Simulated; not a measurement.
# C2H2Ga2 at 4 levels of theory: results, times and hardware

C2H2Ga2 has 6 atoms, and is taken here as neutral and with spin multiplicity 1. A run at the CCSD(T)/def2-SVP level (102 basis functions) finished in 9.9 s, on 2 threads of an Arm Neoverse V1.

Neighbour distances: Ga–C 2.02 to 2.04 Å, C–C 1.36 Å, C–H 1.11 to 1.12 Å. Single points, computed with an electronic-structure code. Each run used 2 threads of an Arm Neoverse V1.

| Method | Basis | Energy (hartree) | Correlation energy (hartree) | HOMO–LUMO gap (eV) | Dipole (D) | Wall time | Notes |
| --- | --- | --- | --- | --- | --- | --- | --- |
| PBE0 | def2-TZVPD (200 functions) | −3926.48399 | – | 3.37 | 0.17 | 8.4 s | also forces |
| MP2 | def2-TZVPP (186 functions) | −3924.08651 | −0.71788 | – | – | 6.0 s | 20 frozen orbitals |
| CCSD(T) | def2-SVP (102 functions) | −3923.46809 | −0.68207 | – | – | 9.9 s | 20 frozen orbitals |

No ratio to PBE0/def2-TZVPD is drawn for MP2/def2-TZVPP or CCSD(T)/def2-SVP, since the runs differ in settings.

Another geometry was used too. Neighbour distances: Ga–C 2.14 Å, C–C 1.35 Å, C–H 1.12 Å. Single point, run with an electronic-structure code. Settings: def2-SVP (102 functions); no search from other starts. r²SCAN-D4 took 1.9 s on 2 threads of an Arm Neoverse V1. Result: energy −3926.43428 hartree.

The CCSD(T)/def2-SVP run was launched with `dft run input.yaml --threads 2 --pin off --max-ram 4350MiB --events-out events.jsonl --progress --plain --runs-dir runs`.

Each time is the wall time of a single run on a host shared with other jobs, which makes it rough. The program was a development build of December 2026, and later builds may differ in speed. Unless noted, its times include a search for a lower state from other starts. The results hold for the settings shown, and need not be converged.
